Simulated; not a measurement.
# C4H8S2: results and run times by method

C4H8S2 (SMILES SCC1CSC1) has 14 atoms, and is taken here as neutral and with spin multiplicity 1. A run at the r²SCAN-D4/def2-SVP level (132 basis functions) needed 1.9 s, on 4 threads of an Arm Neoverse V1. Every run below took under ten seconds.

Neighbour distances: C–S 1.83 Å, C–C 1.52 to 1.53 Å, S–H 1.33 Å, C–H 1.09 Å. Single points, run with an electronic-structure code. Each run used 4 threads of an Arm Neoverse V1.
- r²SCAN-D4 (def2-SVP, 132 functions; no search from other starts): 1.9 s; energy −953.08241 hartree
- HF (STO-3G, 46 functions): 0.18 s; energy −940.63025 hartree

No ratio is drawn from the two times, since the runs differ in settings.

The r²SCAN-D4/def2-SVP run was launched with `dft run input.yaml --threads 4 --pin off --max-ram 7830MiB --events-out events.jsonl --progress --plain --runs-dir runs`.

Each time is the wall time of a single run on a host shared with other jobs, which makes it rough. The times of the program are those of a development build of December 2026. Unless noted, its times include a search for a lower state from other starts. Results belong to these settings; their convergence is not shown here.
